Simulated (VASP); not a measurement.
# What PBE and r²SCAN cost for CS2

The system is a crystal of composition CS2. A run at the r²SCAN-D3(BJ) level (3 atoms, 12×12×20 k mesh) finished in 5.1 min in VASP, with 1 MPI rank on an Intel Xeon. Every run below took under ten minutes.

Cell: 3 atoms, space group P4/mmm, edges of 4.170, 4.170 and 2.240 Å, angles of 90°, 12.98 Å³ per atom. Single points with forces and stress, computed with VASP 6.6.1. Settings: a 12×12×20 k mesh; no spin polarisation.
- PBE-D3(BJ) (plane waves to 520 eV with PAW (C, S); also fields on a grid): 3.1 min with 1 MPI rank on an Intel Xeon Platinum 8259CL (Cascade Lake); no gap, pressure −0.3 GPa
- r²SCAN-D3(BJ) (plane waves to 660 eV with PAW (C, S)): 5.1 min with 1 MPI rank on an Intel Xeon; no gap, pressure 0.7 GPa

No cost ratio is given, since the runs differ in hardware and settings. The time of r²SCAN-D3(BJ) includes a first step with PBE, which took 75 s.

Each step of the r²SCAN-D3(BJ) run was launched with `mpirun -np 1 vasp_std > vasp.out`.

Each time is the wall time of a single run on a host shared with other jobs, which makes it rough. The results hold for the settings shown, and need not be converged.
